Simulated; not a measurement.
# What PBE and PBE0 cost for In4H8O10

In4H8O10 has 22 atoms, and is taken here as neutral and with spin multiplicity 3, which need not be its ground state. A run at the PBE0-D4/def2-SVP level (284 basis functions) took 35 s, on 4 threads of an Intel Xeon 6975P-C (Granite Rapids). Every run below took under a minute.

Neighbour distances: In–In 3.20 to 3.25 Å, In–O 2.01 to 2.27 Å, O–H 0.98 to 1.03 Å. Single points, computed with an electronic-structure code. Settings: def2-SVP (284 functions); unrestricted; no search from other starts; core potential. Hardware for each run: 4 threads of an Intel Xeon 6975P-C (Granite Rapids).

| Method | Energy (hartree) | Wall time | Notes |
| --- | --- | --- | --- |
| PBE-D4 | −1516.44911 | 13 s | started from an earlier run |
| PBE0-D4 | −1516.37430 | 35 s |  |

No cost ratio is given, since the runs differ in settings.

The PBE0-D4 run was launched with `dft run in.yaml --threads 4 --pin off --events-out ev --progress --plain --max-ram 6963MiB`.

Each time is the wall time of a single run on a host shared with other jobs, which makes it rough. The times of the program are those of a development build of December 2026. Results belong to these settings; their convergence is not shown here.
